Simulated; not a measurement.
# The cost of calculations on C6H16Si

C6H16Si has 23 atoms, and is taken here as neutral and with spin multiplicity 1. A run at the RPA@PBE/def2-TZVP level (319 basis functions) needed 7.5 s, on 4 threads of an Intel Xeon 6975P-C (Granite Rapids), building on an earlier run. Every run below took under ten seconds.

Neighbour distances: Si–C 1.90 Å, C–C 1.53 Å, Si–H 1.50 Å, C–H 1.10 to 1.11 Å. Single points, run with an electronic-structure code. Settings: no search from other starts. Hardware for each run: 4 threads of an Intel Xeon 6975P-C (Granite Rapids).

| Method | Basis | Energy (hartree) | Correlation energy (hartree) | HOMO–LUMO gap (eV) | Dipole (D) | Wall time | Notes |
| --- | --- | --- | --- | --- | --- | --- | --- |
| PBE-D4 | def2-TZVP (319 functions) | −527.38143 | – | 6.51 | 0.87 | 3.0 s | started from an earlier run; also forces |
| r²SCAN-D4 | def2-TZVP (319 functions) | −527.68945 | – | 7.29 | – | 3.7 s | started from an earlier run |
| HF | STO-3G (55 functions) | −519.40266 | – | 22.10 | – | 0.20 s |  |
| B3LYP-D4 | def2-TZVP (319 functions) | −527.93309 | – | 8.07 | – | 3.5 s | started from an earlier run |
| PBE0-D4 | def2-TZVP (319 functions) | −527.46065 | – | 8.53 | – | 5.5 s | started from an earlier run |
| ωB97M-V | def2-TZVP (319 functions) | −527.69038 | – | 12.20 | – | 8.5 s | started from an earlier run |
| MP2 | def2-TZVP (319 functions) | −526.70799 | −1.15296 | – | – | 4.3 s | 11 frozen orbitals; started from an earlier run |
| RPA@PBE | def2-TZVP (319 functions) | −527.46341 | −1.98002 | – | – | 7.5 s | 11 frozen orbitals; started from an earlier run |

No ratio to PBE-D4/def2-TZVP is drawn for the higher levels, since the runs differ in settings.

The RPA@PBE/def2-TZVP run was launched with `dft run in.yaml --threads 4 --pin off --events-out ev --progress --plain --max-ram 4787MiB`.

Each time is the wall time of a single run on a shared host, where other jobs can slow it. The program was a development build of December 2026, and later builds may differ in speed. The results hold for the settings shown, and need not be converged.
